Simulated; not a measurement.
# What PBE and HSE06 cost for Ga10GeO18

The system is a supercell of composition Ga10GeO18. A run at the HSE06 level (29 atoms, 1×1×1 shifted k mesh) took 44 s, on one NVIDIA H100 GPU and 2 threads of an AMD EPYC 7R13 (Zen 3), building on an earlier run. Every run below took under a minute.

Cell: 29 atoms, edges of 9.250, 5.877 and 6.416 Å, angles of 103.3°, 103.9° and 90°, 11.34 Å³ per atom. Single points with forces, run with an electronic-structure code. Settings: a 1×1×1 shifted k mesh; spin-polarised; total moment held. Each one ran with one NVIDIA H100 GPU and 2 threads of an AMD EPYC 7R13 (Zen 3).

| Method | Basis | Gap (eV) | Largest force (eV/Å) | Net moment (μB) | Wall time | Notes |
| --- | --- | --- | --- | --- | --- | --- |
| LDA | PAW (an earlier set), 420 eV | 0.11 | 0.642 | 2.00 | 5.4 s |  |
| PBE | PAW (an earlier set), 550 eV | 0.14 | 0.017 | 2.00 | 7.6 s |  |
| r²SCAN | PAW (an earlier set), 500 eV | 0.24 | 0.649 | 2.00 | 7.2 s |  |
| HSE06 | PAW (an earlier set), 420 eV | 0.86 | 1.532 | 2.00 | 44 s | started from an earlier run; also populations, field gradients and analysis of states |

No ratio to PBE is drawn for r²SCAN or HSE06, since the runs differ in settings. The gap is 0.75 eV wider with HSE06 than with LDA. At one k point in this cell, the results of HSE06 may be off.

Times are wall-clock times, each measured once on a host shared with other jobs, which makes it rough. Other jobs may have used the GPU too. The times of the program are those of a development build of December 2026. With spin, its times can include a search for a lower state. Gaps lie between the cell's highest filled and lowest empty level on the k mesh. The 1×1×1 mesh is coarse, and a denser one would cost more. Results belong to these settings; their convergence is not shown here.
